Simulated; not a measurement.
The cost of calculations on Ni2Al

Ni2Al has 3 atoms, and is taken here as neutral and with spin multiplicity 2. A run at the PBE0-D4/def2-TZVPD level (139 basis functions) took 14 s, on 4 threads of an Arm Neoverse V2, building on an earlier run.

Neighbour distances: Ni–Ni 2.22 Å, Ni–Al 2.31 Å. Single points, computed with an electronic-structure code. Settings: def2-TZVPD (139 functions); unrestricted; no search from other starts; started from an earlier run. Each one ran with 4 threads of an Arm Neoverse V2.

Method     Energy (hartree)  Wall time
PBE-D4     −3258.51630       9.5 s
r²SCAN-D4  −3259.02739       26 s
PBE0-D4    −3258.46551       14 s

No ratio to PBE-D4 is drawn for r²SCAN-D4 or PBE0-D4, because of a start from an earlier run. ⟨S²⟩ of the unrestricted determinant reaches 1.63, against 0.75 for a pure spin state.

The PBE0-D4 run was launched with:
    dft run in.yaml --threads 4 --pin off --events-out ev --progress --plain --max-ram 3916MiB

Times are wall-clock times, each measured once on a shared host, where other jobs can slow it. The times of the program are those of a development build of December 2026. The results hold for the settings shown, and need not be converged.
